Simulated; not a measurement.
# BPNH6Cl at 2 levels of theory: results, times and hardware

BPNH6Cl has 10 atoms, and is taken here as neutral and with spin multiplicity 1. A geometry optimisation at the PBE0/6-31G* level (80 basis functions) took 1.8 min, on 1 thread of an Intel Xeon Platinum 8259CL (Cascade Lake). Every run below took under five minutes.

Neighbour distances at the start include: B–Cl 1.77 Å, B–N 1.46 Å, P–H 1.42 to 1.43 Å, N–H 1.01 Å. No bond of normal length joins BNH3Cl and PH3, which come within 2.27 Å. Geometry optimisation, run with an electronic-structure code. Settings: 6-31G* (80 functions). PBE0 took 1.8 min on 1 thread of an Intel Xeon Platinum 8259CL (Cascade Lake). Result: energy −884.40105 hartree, dipole 3.45 D.

Neighbour distances at the start include: B–Cl 1.78 Å, B–N 1.47 Å, P–H 1.43 to 1.45 Å, N–H 1.02 Å. No bond of normal length joins BNH3Cl and PH3, which come within 2.27 Å. Geometry optimisation, run with an electronic-structure code. Settings: def2-SVP (94 functions). BLYP took 37 s on 2 threads of an Arm Neoverse V1. Result: energy −884.46277 hartree, dipole 2.66 D.

The PBE0/6-31G* run was launched with `dft run input.yaml --threads 1 --pin off --max-ram 2048MiB --backend cpu --events-out ev --progress --plain --runs-dir out`.

Times are wall-clock times, each measured once on a host shared with other jobs, which makes it rough. The times of the program are those of a development build of December 2026. Unless noted, its times include a search for a lower state from other starts. Results belong to these settings; their convergence is not shown here.
